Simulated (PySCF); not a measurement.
# C3H12OSi3: results and run times by method

C3H12OSi3 (SMILES CC(=O)[SiH2]C([SiH3])[SiH3]) has 19 atoms, and is taken here as neutral and with spin multiplicity 1. An NMR calculation at the B3LYP/pcSseg-1 level (200 basis functions) needed 32 s in PySCF, on 1 thread of an Arm Neoverse V2. Every run below took under a minute.

Neighbour distances include: Si–C 1.87 to 1.94 Å, C–O 1.21 Å, C–C 1.50 Å, Si–H 1.49 to 1.50 Å. NMR calculations, computed with PySCF 2.14.0 (with in-house routines). Settings: pcSseg-1 (200 functions); density fitting. Each run used 1 thread of an Arm Neoverse V2.

| Method | Mean C shielding (ppm) | Mean H shielding (ppm) | HOMO–LUMO gap (eV) | Wall time | Notes |
| --- | --- | --- | --- | --- | --- |
| B3LYP | 93.4 | 28.16 | 5.32 | 32 s |  |
| PBE0 | 98.5 | 27.95 | 5.79 | 34 s | continuum solvent, cyclohexane |

No ratio is drawn from the two times, since the runs differ in settings.

Times are wall-clock times, each measured once on a shared host, where other jobs can slow it. The results hold for the settings shown, and need not be converged.
